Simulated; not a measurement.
How long does CCSD(T) take for CH7AlN?

CH7AlN (SMILES [CH3][AlH][NH3+]) has 10 atoms, and is taken here with a charge of +1 and with spin multiplicity 1. A run at the CCSD(T)/def2-TZVPP level (202 basis functions) finished in 22 s, on 2 threads of an Intel Xeon at 2.3 GHz. Every run below took under a minute.

Neighbour distances include: Al–N 2.00 Å, Al–C 1.91 Å, Al–H 1.56 Å, N–H 1.02 Å. Single points, run with an electronic-structure code. Settings: def2-TZVPP (202 functions). Hardware for each run: 2 threads of an Intel Xeon at 2.3 GHz.

Method     Energy (hartree)  Correlation energy (hartree)  HOMO–LUMO gap (eV)  Wall time  Notes
PBE-D4     −339.06993        –                             –                   1.8 s
r²SCAN-D4  −339.25238        –                             –                   2.6 s
B3LYP-D4   −339.37708        –                             –                   2.2 s
PBE0-D4    −339.10898        –                             7.24                2.2 s
ωB97M-V    −339.26247        –                             –                   5.5 s
CCSD(T)    −338.70462        −0.52913                      –                   22 s       7 frozen orbitals

With matching settings and hardware, r²SCAN-D4 took about 1.4 times as long as PBE-D4, ωB97M-V about 3.1 times and CCSD(T) about 12 times.

The CCSD(T) run was launched with:
    dft run in.yaml --threads 2 --pin off --events-out ev --progress --plain --max-ram 4352MiB

Each time is the wall time of a single run on a shared host, where other jobs can slow it. The program was a development build of December 2026, and later builds may differ in speed. Unless noted, its times include a search for a lower state from other starts. Results belong to these settings; their convergence is not shown here.
